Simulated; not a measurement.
# What r²SCAN and CCSD(T) cost for C4H9BO

C4H9BO (SMILES BC1CC(O)C1) has 15 atoms, and is taken here as neutral and with spin multiplicity 1. A run at the CCSD(T)/def2-SVP level (129 basis functions) took 31 s, on 2 threads of an Intel Xeon at 2.7 GHz. Every run below took under a minute.

Neighbour distances include: C–O 1.40 Å, C–C 1.54 to 1.60 Å, B–C 1.53 Å, O–H 0.98 Å. Single points, computed with an electronic-structure code. Each one ran with 2 threads of an Intel Xeon at 2.7 GHz.

| Method | Basis | Energy (hartree) | Correlation energy (hartree) | Wall time | Notes |
| --- | --- | --- | --- | --- | --- |
| MP2 | def2-TZVPP (312 functions) | −257.31332 | −1.02976 | 19 s | 6 frozen orbitals |
| CCSD(T) | def2-SVP (129 functions) | −256.92108 | −0.92575 | 31 s | 6 frozen orbitals |

No ratio is drawn from the two times, since the runs differ in settings.

Another geometry was used too. Neighbour distances include: C–O 1.40 Å, C–C 1.53 to 1.56 Å, B–C 1.56 Å, O–H 0.96 Å. Single point, computed with an electronic-structure code. Settings: def2-SVP (129 functions); no search from other starts. r²SCAN-D4 took 2.4 s on 2 threads of an Intel Xeon at 2.7 GHz. Result: energy −257.50075 hartree, HOMO–LUMO gap 4.21 eV.

The CCSD(T)/def2-SVP run was launched with `dft run input.yaml --threads 2 --pin off --max-ram 5220MiB --events-out events.jsonl --progress --plain --runs-dir runs`.

Each time is the wall time of a single run on a shared host, where other jobs can slow it. The program was a development build of December 2026, and later builds may differ in speed. Unless noted, its times include a search for a lower state from other starts. The results hold for the settings shown, and need not be converged.
